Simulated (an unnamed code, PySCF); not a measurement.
# Timings for C5H8Si: r²SCAN, CCSD(T) and more

C5H8Si (SMILES [SiH3]C1=CCC=C1) has 14 atoms, and is taken here as neutral and with spin multiplicity 1. A run at the CCSD(T)/def2-SVP level (128 basis functions) finished in 49 s in the unnamed code, on 2 threads of an AMD EPYC (Zen 3).

Neighbour distances: Si–C 1.87 Å, C–C 1.36 to 1.50 Å, Si–H 1.50 to 1.51 Å, C–H 1.10 to 1.12 Å. Single points, computed with the unnamed code. Each run used 2 threads of an AMD EPYC (Zen 3).

| Method | Basis | Energy (hartree) | Correlation energy (hartree) | Wall time | Notes |
| --- | --- | --- | --- | --- | --- |
| MP2 | def2-TZVPP (309 functions) | −483.89790 | −0.92992 | 39 s | 10 frozen orbitals |
| CCSD(T) | def2-SVP (128 functions) | −483.51512 | −0.85866 | 49 s | 10 frozen orbitals |

No ratio is drawn from the two times, since the runs differ in settings.

Another geometry was used too. Neighbour distances: Si–C 1.87 Å, C–C 1.35 to 1.50 Å, Si–H 1.49 Å, C–H 1.09 to 1.11 Å. NMR calculation, computed with PySCF 2.14.0 (with in-house routines). Settings: pcSseg-1 (149 functions); density fitting; HSE06. Result: mean C shielding 56.3 ppm, mean H shielding 26.28 ppm, HOMO–LUMO gap 4.96 eV.

Another geometry was used too. Neighbour distances: Si–C 1.87 Å, C–C 1.34 to 1.49 Å, Si–H 1.46 to 1.47 Å, C–H 1.08 to 1.09 Å. Single point, computed with the unnamed code. Settings: def2-SVP (128 functions); no search from other starts. r²SCAN-D4 took 5.1 s on 2 threads of an AMD EPYC (Zen 3). Result: energy −484.41429 hartree, HOMO–LUMO gap 4.13 eV.

The CCSD(T)/def2-SVP run was launched with `dft run input.yaml --threads 2 --pin off --max-ram 5220MiB --events-out events.jsonl --progress --plain --runs-dir runs`.

Each time is the wall time of a single run on a host shared with other jobs, which makes it rough. The unnamed code was a development build of December 2026, and later builds may differ in speed. Unless noted, its times include a search for a lower state from other starts. Results belong to these settings; their convergence is not shown here.
